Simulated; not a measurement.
# The cost of calculations on Mo18S37

The system is a supercell of composition Mo18S37. A run at the HSE06 level (55 atoms, 1×1×1 shifted k mesh) needed 3.5 min, on 8 threads of an Arm Neoverse V2, building on an earlier run. Every run below took under five minutes.

Cell: 55 atoms, edges of 9.367, 9.367 and 12.083 Å, angles of 90°, 90° and 120°, 16.69 Å³ per atom. Single points with forces, computed with an electronic-structure code. Settings: a 1×1×1 shifted k mesh; no spin polarisation. Hardware for each run: 8 threads of an Arm Neoverse V2.

| Method | Basis | Gap (eV) | Largest force (eV/Å) | Wall time | Notes |
| --- | --- | --- | --- | --- | --- |
| PBE | PAW (an earlier set), 550 eV | 1.54 | 0.007 | 20 s |  |
| r²SCAN | PAW (an earlier set), 500 eV | 1.69 | 0.271 | 24 s |  |
| HSE06 | PAW (an earlier set), 420 eV | – | 0.595 | 3.5 min | started from an earlier run; also populations and analysis of states |

No ratio to PBE is drawn for r²SCAN or HSE06, since the runs differ in settings. At one k point in this cell, the results of HSE06 may be off.

The HSE06 run was launched with `dft run input.yaml --threads 8 --pin off --max-ram 18841MiB --backend cpu --events-out ev --progress --plain --runs-dir out`.

Times are wall-clock times, each measured once on a host shared with other jobs, which makes it rough. The program was a development build of December 2026, and later builds may differ in speed. Gaps lie between the cell's highest filled and lowest empty level on the k mesh. The 1×1×1 mesh is coarse, and a denser one would cost more. Results belong to these settings; their convergence is not shown here.
